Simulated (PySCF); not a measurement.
# Timings for CH3AlCl2Cu: PBE, HSE06 and more

CH3AlCl2Cu has 8 atoms, and is taken here with a charge of +1 and with spin multiplicity 1. A run at the HSE06/def2-TZVP level (205 basis functions) took 46 s in PySCF, on 1 thread of an Arm Neoverse N1. Every run below took under five minutes.

Neighbour distances include: Cu–Cl 2.36 Å, Cu–Al 2.96 Å, Al–Cl 2.16 Å, Al–C 1.91 Å. Single points, run with PySCF 2.14.0 (with in-house routines). Settings: def2-TZVP (205 functions); density fitting. Each one ran with 1 thread of an Arm Neoverse N1.
- PBE-D3(BJ): 1.7 min; energy −2842.41904 hartree, HOMO–LUMO gap 2.71 eV
- r²SCAN-D3(BJ): 63 s; energy −2843.10541 hartree, HOMO–LUMO gap 3.20 eV
- HSE06: 46 s; energy −2842.57811 hartree, HOMO–LUMO gap 4.94 eV
- PBE0-D3(BJ): 18 s; energy −2842.52758 hartree, HOMO–LUMO gap 5.75 eV

On like hardware and at like settings, PBE0-D3(BJ) took about 0.17 times as long as PBE-D3(BJ). A ratio under one can come from fewer iterations or a quieter host. No ratio to PBE-D3(BJ) is drawn for r²SCAN-D3(BJ), since the runs differ in settings.

Times are wall-clock times, each measured once on a shared host, where other jobs can slow it. The results hold for the settings shown, and need not be converged.
